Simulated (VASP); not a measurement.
How long does r²SCAN take for KC?

The system is a crystal of composition KC. A run at the r²SCAN level (6 atoms, 6×6×6 k mesh) finished in 60 min in VASP, with 1 MPI rank on an AMD EPYC (Zen 5).

Cell: 6 atoms, space group R3m, edges of 9.183 Å, angles of 36.4°, 40.67 Å³ per atom. Single points with forces and stress, run with VASP 6.6.1. Settings: a 6×6×6 k mesh; no spin polarisation. Each run used 1 MPI rank on an AMD EPYC (Zen 5).

Method  Basis                     Gap (eV)  Pressure (GPa)  Largest force (eV/Å)  Wall time
PBE     PAW (C_h, K_sv), 1300 eV  none      0.0             0.011                 46 min
r²SCAN  PAW (C, K_sv), 660 eV     none      −0.3            0.206                 60 min

No ratio is drawn from the two times, since the runs differ in settings. The time of r²SCAN includes a first step with PBE, which took 12 min.

Each step of the r²SCAN run was launched with:
    mpirun -np 1 vasp_std > vasp.out

Each time is the wall time of a single run on a shared host, where other jobs can slow it. Results belong to these settings; their convergence is not shown here.
